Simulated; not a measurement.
# Timings for Nb3Se6: PBE, r²SCAN and more

Nb3Se6 has 9 atoms, and is taken here as neutral and with spin multiplicity 2. A run at the r²SCAN-D4/def2-SVP level (285 basis functions) took 25 s, on 4 threads of an AMD EPYC 9R45 (Zen 5), building on an earlier run.

Neighbour distances: Nb–Nb 2.58 to 2.97 Å, Nb–Se 2.33 to 2.71 Å, Se–Se 2.38 Å. Single points, computed with an electronic-structure code. Settings: unrestricted; no search from other starts. Each one ran with 4 threads of an AMD EPYC 9R45 (Zen 5).

| Method | Basis | Energy (hartree) | Wall time | Notes |
| --- | --- | --- | --- | --- |
| PBE-D4 | def2-SVP (285 functions) | −14576.91324 | 13 s | core potential; started from an earlier run |
| r²SCAN-D4 | def2-SVP (285 functions) | −14579.02808 | 25 s | core potential; started from an earlier run |
| HF | STO-3G (189 functions) | −25390.09026 | 30 s |  |

No ratio to PBE-D4/def2-SVP is drawn for r²SCAN-D4/def2-SVP, because of a start from an earlier run. ⟨S²⟩ of the unrestricted determinant reaches 2.17, against 0.75 for a pure spin state.

The r²SCAN-D4/def2-SVP run was launched with `dft run in.yaml --threads 4 --pin off --events-out ev --progress --plain --max-ram 6963MiB`.

Times are wall-clock times, each measured once on a shared host, where other jobs can slow it. The times of the program are those of a development build of December 2026. The results hold for the settings shown, and need not be converged.
